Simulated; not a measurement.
# The cost of calculations on InGaTe2

The system is a crystal of composition InGaTe2. A relaxation of cell and atoms at the r²SCAN level (8 atoms, 6×6×6 k mesh) needed 2.7 min, on 2 threads of an Arm Neoverse V1.

Starting cell: 8 atoms, space group I4/mcm, edges of 6.954 Å, angles of 103.9°, 103.9° and 121.3°, 31.31 Å³ per atom. Relaxations of cell and atoms, run with an electronic-structure code. Settings: no spin polarisation.

| Method | Basis | k mesh | Relaxed volume (Å³/atom) | Gap (eV) | Wall time | Hardware | Notes |
| --- | --- | --- | --- | --- | --- | --- | --- |
| PBE | PAW, 420 eV | 8×8×8 | 31.28 | none | 3.9 min | 1 thread, Intel Xeon at 2.7 GHz |  |
| r²SCAN | PAW, 500 eV | 6×6×6 | 30.93 | 0.09 | 2.7 min | 2 threads, Arm Neoverse V1 | also fields on a grid |

No cost ratio is given, since the runs differ in hardware and settings.

The r²SCAN run was launched with `dft run input.yaml --threads 2 --pin off --max-ram 5120MiB --backend cpu --events-out ev --progress --plain --runs-dir out`.

Each time is the wall time of a single run on a host shared with other jobs, which makes it rough. The program was a development build of December 2026, and later builds may differ in speed. Gaps are read on the k mesh, which can miss the band edges. The results hold for the settings shown, and need not be converged.
